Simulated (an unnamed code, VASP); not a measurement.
# RhAu3As2: PBEsol and r²SCAN

The system is a crystal of composition RhAu3As2. A relaxation of cell and atoms at the r²SCAN+rVV10 level (6 atoms, 6×6×6 k mesh) needed 75 s in the unnamed code, on 2 threads of an Intel Xeon Platinum 8488C (Sapphire Rapids).

Starting cell: 6 atoms, space group R-3m, edges of 5.413 Å, angles of 58.8°, 18.20 Å³ per atom. Relaxation of cell and atoms, run with the unnamed code. Settings: plane waves to 500 eV with PAW; a 6×6×6 k mesh; no spin polarisation. r²SCAN+rVV10 took 75 s on 2 threads of an Intel Xeon Platinum 8488C (Sapphire Rapids). Result: relaxed volume 18.77 Å³/atom, no gap.

The cell is the same as at the start above. Single point with forces, stress and fields on a grid, computed with VASP 6.6.1. Settings: plane waves to 500 eV with PAW (As, Au, Rh_pv); a 4×4×4 k mesh; no spin polarisation; PBEsol. Result: no gap, pressure −0.1 GPa.

The r²SCAN+rVV10 run was launched with `dft run input.yaml --threads 2 --pin off --max-ram 2211MiB --backend cpu --events-out ev --progress --plain --runs-dir out`.

Each time is the wall time of a single run on a host shared with other jobs, which makes it rough. The times of the unnamed code are those of a development build of December 2026. The results hold for the settings shown, and need not be converged.
